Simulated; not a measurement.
# How long does HSE06 take for S?

The system is a crystal of composition S. A run at the HSE06 level (9 atoms, 3×3×4 k mesh) took 90 s, on 2 threads of an Intel Xeon at 2.3 GHz.

Cell: 9 atoms, space group P3_221, edges of 7.573, 7.573 and 4.364 Å, angles of 90°, 90° and 120°, 24.08 Å³ per atom. Single points with forces and stress, run with an electronic-structure code. Settings: no spin polarisation.

| Method | Basis | k mesh | Gap (eV) | Pressure (GPa) | Largest force (eV/Å) | Wall time | Hardware |
| --- | --- | --- | --- | --- | --- | --- | --- |
| PBEsol | PAW (an earlier set), 420 eV | 3×3×4 | 1.89 | 0.0 | 0.023 | 2.0 s | 3 threads, Intel Xeon at 2.3 GHz |
| r²SCAN | PAW (an earlier set), 500 eV | 6×6×6 | 2.22 | 0.6 | 0.099 | 28 s | 2 threads, Intel Xeon at 2.3 GHz |
| HSE06 | PAW (an earlier set), 420 eV | 3×3×4 | 3.06 | 0.2 | 0.335 | 90 s | 2 threads, Intel Xeon at 2.3 GHz |

No ratio to PBEsol is drawn for r²SCAN or HSE06, since the runs differ in hardware and settings. The gap is 1.17 eV wider with HSE06 than with PBEsol.

Starting cell: 9 atoms, space group P3_221, edges of 7.848, 7.848 and 4.372 Å, angles of 90°, 90° and 120°, 25.91 Å³ per atom. Relaxations of cell and atoms, computed with an electronic-structure code. Settings: a 6×6×6 k mesh; no spin polarisation. Each run used 2 threads of an Intel Xeon at 2.3 GHz.

| Method | Basis | Relaxed volume (Å³/atom) | Gap (eV) | Wall time |
| --- | --- | --- | --- | --- |
| PBE | PAW (an earlier set), 420 eV | 33.81 | 2.34 | 4.0 min |
| r²SCAN | PAW (an earlier set), 500 eV | 26.07 | 2.33 | 3.8 min |

No ratio is drawn from the two times, since the runs differ in settings.

The HSE06 run was launched with `dft run input.yaml --threads 2 --pin off --max-ram 6144MiB --backend cpu --events-out ev --progress --plain --runs-dir out`.

Times are wall-clock times, each measured once on a host shared with other jobs, which makes it rough. The program was a development build of December 2026, and later builds may differ in speed. Gaps are read on the k mesh, which can miss the band edges. Results belong to these settings; their convergence is not shown here.
